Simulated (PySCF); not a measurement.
# Timings for C8H10: WP04 and PBE0

C8H10 (SMILES CC1=CC=CC12CC2) has 18 atoms, and is taken here as neutral and with spin multiplicity 1. An NMR calculation at the PBE0/pcSseg-1 level (186 basis functions) took 51 s in PySCF, on 1 thread of an Intel Xeon Platinum 8259CL (Cascade Lake).

Neighbour distances: C–C 1.34 to 1.52 Å, C–H 1.07 to 1.09 Å. NMR calculations, run with PySCF 2.14.0 (with in-house routines). Settings: pcSseg-1 (186 functions); density fitting. Hardware for each run: 1 thread of an Intel Xeon Platinum 8259CL (Cascade Lake).

| Method | Mean C shielding (ppm) | Mean H shielding (ppm) | HOMO–LUMO gap (eV) | Wall time | Notes |
| --- | --- | --- | --- | --- | --- |
| PBE0 | 104.8 | 28.69 | 5.49 | 51 s | also field gradients |
| WP04 | 92.3 | 29.09 | 4.51 | 87 s |  |

No cost ratio is given, since the runs differ in settings.

Each time is the wall time of a single run on a shared host, where other jobs can slow it. Results belong to these settings; their convergence is not shown here.
